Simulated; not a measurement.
C6H7NO2: results and run times by method

C6H7NO2 (SMILES CC(C=CC=O)=NC=O) has 16 atoms, and is taken here as neutral and with spin multiplicity 1. A run at the CCSD(T)/def2-SVP level (161 basis functions) took 5.2 min, on 2 threads of an AMD EPYC (Zen 3).

Neighbour distances: C–O 1.22 Å, C–N 1.29 to 1.39 Å, C–C 1.36 to 1.51 Å, C–H 1.10 to 1.13 Å. Single points, computed with an electronic-structure code. Each run used 2 threads of an AMD EPYC (Zen 3).

Method   Basis                       Energy (hartree)  Correlation energy (hartree)  Wall time  Notes
MP2      def2-TZVPP (377 functions)  −437.19023        −1.60976                      69 s       9 frozen orbitals
CCSD(T)  def2-SVP (161 functions)    −436.49504        −1.41756                      5.2 min    9 frozen orbitals

No cost ratio is given, since the runs differ in settings.

Another geometry was used too. Neighbour distances: C–O 1.20 Å, C–N 1.26 to 1.35 Å, C–C 1.33 to 1.49 Å, C–H 1.08 to 1.11 Å. Single point, run with an electronic-structure code. Settings: def2-SVP (161 functions); no search from other starts. r²SCAN-D4 took 8.7 s on 2 threads of an AMD EPYC (Zen 3). Result: energy −437.42483 hartree, HOMO–LUMO gap 2.77 eV.

The CCSD(T)/def2-SVP run was launched with:
    dft run input.yaml --threads 2 --pin off --max-ram 5220MiB --events-out events.jsonl --progress --plain --runs-dir runs

Each time is the wall time of a single run on a host shared with other jobs, which makes it rough. The times of the program are those of a development build of December 2026. Unless noted, its times include a search for a lower state from other starts. Results belong to these settings; their convergence is not shown here.
